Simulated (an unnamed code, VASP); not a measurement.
# AuSbH4: results and run times by method

The system is a crystal of composition AuSbH4. A relaxation of cell and atoms at the r²SCAN+rVV10 level (6 atoms, 6×6×8 k mesh) finished in 27 min in VASP, with 1 MPI rank on an Intel Xeon.

Starting cell: 6 atoms, space group P-6m2, edges of 5.105, 5.105 and 2.981 Å, angles of 90°, 90° and 120°, 11.21 Å³ per atom. Relaxation of cell and atoms, computed with VASP 6.6.1. Settings: plane waves to 550 eV with PAW (Au, H, Sb); a 6×6×8 k mesh; no spin polarisation. r²SCAN+rVV10 took 27 min with 1 MPI rank on an Intel Xeon. Result: relaxed volume 11.31 Å³/atom, no gap.

The time of r²SCAN+rVV10 includes a first relaxation with PBE, which took 3.2 min.

Starting cell: 6 atoms, space group P1, edges of 5.177, 5.149 and 3.009 Å, angles of 90°, 90.1° and 120.8°, 11.48 Å³ per atom. Relaxation of cell and atoms, computed with the unnamed code. Settings: plane waves to 420 eV with PAW; a 6×6×6 k mesh; no spin polarisation; PBEsol. Result: relaxed volume 13.83 Å³/atom, no gap.

Each step of the r²SCAN+rVV10 run was launched with `mpirun -np 1 vasp_std > vasp.out`.

Times are wall-clock times, each measured once on a host shared with other jobs, which makes it rough. The results hold for the settings shown, and need not be converged.
